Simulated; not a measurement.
# What PBE and PBE0 cost for InCN2

The system is a crystal of composition InCN2. A run at the PBE0 level (4 atoms, 6×6×6 k mesh) finished in 68 s, on 4 threads of an Arm Neoverse N1. Every run below took under five minutes.

Cell: 4 atoms, space group R-3m, edges of 5.437 Å, angles of 40.3°, 15.17 Å³ per atom. Single points with forces, computed with an electronic-structure code. Settings: no spin polarisation.

| Method | Basis | k mesh | Gap (eV) | Pressure (GPa) | Largest force (eV/Å) | Wall time | Hardware | Notes |
| --- | --- | --- | --- | --- | --- | --- | --- | --- |
| PBE | PAW, 420 eV | 6×6×6 | none | −0.1 | 0.103 | 1.8 s | 1 thread, Arm Neoverse V2 | also stress |
| PBEsol | PAW, 600 eV | 10×10×10 | none | −3.3 | 0.024 | 5.8 s | 2 threads, Arm Neoverse V2 | also stress |
| PBE0 | PAW, 600 eV | 6×6×6 | none | – | 0.950 | 68 s | 4 threads, Arm Neoverse N1 |  |

No ratio to PBE is drawn for PBE0, since the runs differ in hardware and settings.

The PBE0 run was launched with `dft run input.yaml --threads 4 --pin off --max-ram 14336MiB --backend cpu --events-out ev --progress --plain --runs-dir out`.

Times are wall-clock times, each measured once on a host shared with other jobs, which makes it rough. The program was a development build of December 2026, and later builds may differ in speed. The results hold for the settings shown, and need not be converged.
